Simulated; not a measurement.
# What BLYP and CCSD(T) cost for WH2SO2F2

WH2SO2F2 (SMILES [OH][W]([OH])([F])([F])=[S]) has 8 atoms, and is taken here as neutral and with spin multiplicity 1. A run at the CCSD(T)/def2-TZVPP level (250 basis functions) took 7.3 min, on 4 threads of an Arm Neoverse V2. Every run below took under ten minutes.

Neighbour distances: W–S 2.11 Å, W–F 1.86 to 1.88 Å, W–O 1.86 to 1.90 Å, O–H 0.96 Å. Single points, run with an electronic-structure code. Settings: core potential. Each run used 4 threads of an Arm Neoverse V2.

| Method | Basis | Energy (hartree) | Correlation energy (hartree) | HOMO–LUMO gap (eV) | Dipole (D) | Wall time | Notes |
| --- | --- | --- | --- | --- | --- | --- | --- |
| BLYP-D4 | def2-TZVPP (250 functions) | −817.03818 | – | 3.33 | – | 2.9 s |  |
| revPBE-D4 | def2-TZVPP (250 functions) | −816.96204 | – | 3.39 | – | 2.6 s |  |
| B97M-V | def2-TZVPP (250 functions) | −816.83726 | – | 3.83 | – | 10 s |  |
| r²SCAN-D4 | def2-TZVPP (250 functions) | −816.92679 | – | 3.76 | 2.83 | 6.5 s | also forces |
| HSE06-D4 | def2-TZVPP (250 functions) | −816.52897 | – | 4.68 | – | 4.1 s |  |
| PBE0-D4 | def2-TZVPP (250 functions) | −816.55136 | – | 5.46 | – | 3.6 s |  |
| r²SCAN0-D4 | def2-TZVPP (250 functions) | −816.78541 | – | 5.73 | – | 7.0 s |  |
| PBE-QIDH | def2-TZVPP (250 functions) | −816.31508 | – | – | – | 7.5 s | 9 frozen orbitals |
| MP2 | def2-QZVPP (439 functions) | −815.91868 | −1.83412 | – | – | 21 s | 9 frozen orbitals |
| RPA@PBE | def2-TZVPP (250 functions) | −816.37944 | −2.43847 | – | – | 8.0 s | 9 frozen orbitals |
| CCSD(T) | def2-TZVPP (250 functions) | −815.76579 | −1.70974 | – | – | 7.3 min | 9 frozen orbitals |

With matching settings and hardware, PBE-QIDH/def2-TZVPP took about 2.6 times as long as BLYP-D4/def2-TZVPP, RPA@PBE/def2-TZVPP about 2.8 times and CCSD(T)/def2-TZVPP about 150 times. No ratio to BLYP-D4/def2-TZVPP is drawn for r²SCAN-D4/def2-TZVPP or MP2/def2-QZVPP, since the runs differ in settings.

The CCSD(T)/def2-TZVPP run was launched with `dft run in.yaml --threads 4 --pin off --events-out ev --progress --plain --max-ram 11315MiB`.

Each time is the wall time of a single run on a host shared with other jobs, which makes it rough. The times of the program are those of a development build of December 2026. Unless noted, its times include a search for a lower state from other starts. Results belong to these settings; their convergence is not shown here.
